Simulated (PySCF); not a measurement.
C4H8Si2: results and run times by method

C4H8Si2 (SMILES C1=C[SiH2]C=C[SiH2]1) has 14 atoms, and is taken here as neutral and with spin multiplicity 1. A TDDFT calculation at the PBE0/def2-SVPD level (192 basis functions) needed 15 s in PySCF, on 1 thread of an Intel Xeon 6975P-C (Granite Rapids). Every run below took under a minute.

Neighbour distances: Si–C 1.88 Å, C–C 1.33 Å, Si–H 1.47 Å, C–H 1.09 Å. TDDFT calculations with polarisability, run with PySCF 2.14.0 (with in-house routines). Settings: def2-SVPD (192 functions); density fitting. Hardware for each run: 1 thread of an Intel Xeon 6975P-C (Granite Rapids).

Method  Lowest singlet excitation (eV)  HOMO–LUMO gap (eV)  Wall time  Notes
PBE     4.88                            4.77                11 s       1 singlet; continuum solvent, acetonitrile
PBE0    5.52                            6.99                15 s       6 singlets and 2 triplets

No ratio is drawn from the two times, since the runs differ in settings.

Times are wall-clock times, each measured once on a host shared with other jobs, which makes it rough. The results hold for the settings shown, and need not be converged.
